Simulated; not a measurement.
# What PBE and HSE06 cost for Ga64NO95

The system is a supercell of composition Ga64NO95 with a charge of −1 per cell. A run at the HSE06 level (160 atoms, 1×1×1 shifted k mesh) took 2.0 min, on one NVIDIA GB200 GPU and 8 threads of an Arm Neoverse V2. Every run below took under five minutes.

Cell: 160 atoms, edges of 12.277, 12.189 and 11.621 Å, angles of 90°, 103.7° and 90°, 10.56 Å³ per atom. Single points with forces, populations and analysis of states, run with an electronic-structure code. Settings: a 1×1×1 shifted k mesh; no spin polarisation; symmetry off.

| Method | Basis | Gap (eV) | Largest force (eV/Å) | Wall time | Hardware |
| --- | --- | --- | --- | --- | --- |
| LDA | PAW, 420 eV | 1.36 | 0.192 | 14 s | 1 × NVIDIA H100 + 4 threads, AMD EPYC 7R13 (Zen 3) |
| PBE | PAW, 420 eV | 1.45 | 0.131 | 13 s | 1 × NVIDIA H100 + 4 threads, AMD EPYC 7R13 (Zen 3) |
| r²SCAN | PAW, 500 eV | 1.92 | 0.150 | 17 s | 1 × NVIDIA H100 + 4 threads, AMD EPYC 7R13 (Zen 3) |
| HSE06 | PAW, 420 eV | 2.89 | 0.220 | 2.0 min | 1 × NVIDIA GB200 + 8 threads, Arm Neoverse V2 |
| PBE0 | PAW, 420 eV | 3.63 | 0.221 | 4.3 min | 1 × NVIDIA H100 + 4 threads, AMD EPYC 7R13 (Zen 3) |

No ratio to PBE is drawn for r²SCAN, HSE06 or PBE0, because of different hardware or settings or a GPU on a shared host. The gap is 1.44 eV wider with HSE06 than with PBE.

The HSE06 run was launched with `dft run in.yaml --threads 8 --pin off --max-ram 118750MiB --runs-dir r --events-out ev --progress --plain --backend cuda --devices 0, --max-vram 170GiB`.

Times are wall-clock times, each measured once on a shared host, where other jobs can slow it. Other jobs may have used the GPU too. The program was a development build of December 2026, and later builds may differ in speed. Gaps lie between the cell's highest filled and lowest empty level on the k mesh. Results belong to these settings; their convergence is not shown here.
